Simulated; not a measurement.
How long does B2PLYP take for C3H12NaO3?

C3H12NaO3 has 19 atoms, and is taken here as neutral and with spin multiplicity 2. A run at the B2PLYP/def2-TZVPP level finished in 28 s, on 8 threads of an Arm Neoverse N1. Every run below took under a minute.

Neighbour distances: Na–O 2.36 Å, C–O 1.42 Å, O–H 0.96 Å, C–H 1.09 Å. Single points, computed with an electronic-structure code. Settings: def2-TZVPP; unrestricted. Each run used 8 threads of an Arm Neoverse N1.

Method     Energy (hartree)  Wall time  Notes
LDA        −505.98349        5.7 s
PBE-D4     −509.10082        11 s
r²SCAN-D4  −509.40097        20 s
B3LYP-D4   −509.67196        21 s
PBE0-D4    −509.13510        16 s
ωB97M-V    −509.44119        39 s
B2PLYP     −509.28605        28 s       7 frozen orbitals

No ratio to PBE-D4 is drawn for the higher levels, because of searches for a lower state.

The B2PLYP run was launched with:
    dft run input.yaml --threads 8 --pin off --max-ram 22528MiB --backend cpu --events-out ev --progress --plain --runs-dir out

Each time is the wall time of a single run on a host shared with other jobs, which makes it rough. The times of the program are those of a development build of December 2026. Unless noted, its times include a search for a lower state from other starts. Results belong to these settings; their convergence is not shown here.
